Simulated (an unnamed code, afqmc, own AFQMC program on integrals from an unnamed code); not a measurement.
# The cost of calculations on CHGe

CHGe has 3 atoms, and is taken here with a charge of +1 and with spin multiplicity 3, which need not be its ground state.

Neighbour distances: Ge–C 1.78 Å, Ge–H 1.54 Å. Single points, run with the unnamed code. Settings: unrestricted.

| Method | Basis | Energy (hartree) | Correlation energy (hartree) | Wall time | Hardware | Notes |
| --- | --- | --- | --- | --- | --- | --- |
| BLYP | cc-pVDZ (46 functions) | −2115.18288 | – | 2.4 s | 1 thread, AMD EPYC 7R13 (Zen 3) |  |
| PBE | cc-pVDZ (46 functions) | −2114.76379 | – | 2.3 s | 1 thread, AMD EPYC 7R13 (Zen 3) |  |
| B97M-V | cc-pVDZ (46 functions) | −2114.73946 | – | 8.0 s | 1 thread, AMD EPYC 7R13 (Zen 3) |  |
| r²SCAN | cc-pVDZ (46 functions) | −2115.08909 | – | 7.0 s | 1 thread, AMD EPYC 7R13 (Zen 3) |  |
| HF | cc-pVDZ (46 functions) | −2113.27948 | – | 1.7 s | 1 thread, AMD EPYC 7R13 (Zen 3) |  |
| B3LYP | cc-pVDZ (46 functions) | −2115.17106 | – | 1.9 s | 1 thread, AMD EPYC 7R13 (Zen 3) |  |
| PBE0 | cc-pVDZ (46 functions) | −2114.81258 | – | 1.8 s | 1 thread, AMD EPYC 7R13 (Zen 3) |  |
| ωB97M-V | cc-pVDZ (46 functions) | −2114.99199 | – | 5.5 s | 1 thread, AMD EPYC 7R13 (Zen 3) |  |
| B2PLYP | cc-pVDZ (46 functions) | −2114.66733 | – | 1.9 s | 1 thread, AMD EPYC 7R13 (Zen 3) | 15 frozen orbitals |
| RPA@PBE | cc-pVDZ (46 functions) | −2113.56346 | −0.31400 | 4.2 s | 1 thread, AMD EPYC 7R13 (Zen 3) | 15 frozen orbitals |
| CCSD(T) | cc-pVDZ (46 functions) | −2113.47221 | −0.19272 | 9.0 s | 1 thread, AMD EPYC 7R13 (Zen 3) | 15 frozen orbitals |
| CCSD(T) | def2-QZVPPD (191 functions) | −2113.59825 | −0.23328 | 24 s | 1 × NVIDIA H100 + 1 thread, AMD EPYC 7R13 (Zen 3) | 15 frozen orbitals |
| CCSDT(Q) | cc-pVDZ (46 functions) | −2113.47506 | −0.19557 | 22 s | 1 thread, AMD EPYC 7R13 (Zen 3) | 15 frozen orbitals |
| CCSDTQ | cc-pVDZ (46 functions) | −2113.47503 | −0.19554 | 53 s | 1 × NVIDIA H100 + 1 thread, AMD EPYC 7R13 (Zen 3) | 15 frozen orbitals |

No ratio to PBE/cc-pVDZ is drawn for the higher levels, because of different hardware or settings or searches for a lower state. CCSDTQ/cc-pVDZ lies 2.82 millihartree below CCSD(T)/cc-pVDZ.

The geometry is the same as above. Single point, computed with afqmc (an in-house AFQMC program). Settings: aug-cc-pVTZ (128 functions); unrestricted; 8 correlated electrons; integrals made beforehand. AFQMC/CISD (phaseless, with the CISD trial state; statistical error 0.38 millihartree) result: energy −2113.58694 hartree.

The AFQMC/CISD/aug-cc-pVTZ run was launched with `afqmc ham --method phaseless --trial cisd --walkers 200 --populations 10 --least-time 60 --time-step 0.005 --steps-per-block 50 --equilibration-blocks 28 --max-blocks 4000 --target-error 0.00017 --factor-cut 1e-05 --start spin_pure --seed 1628 --release-times 0.24,0.51,0.99,1.62,2.4 --release-step 0.03 --release-every 3 --taylor-order 6`.

Each time is the wall time of a single run on a host shared with other jobs, which makes it rough. Other jobs may have used the GPU too. The unnamed code was a development build of December 2026, and later builds may differ in speed. Unless noted, its times include a search for a lower state from other starts. Results belong to these settings; their convergence is not shown here.
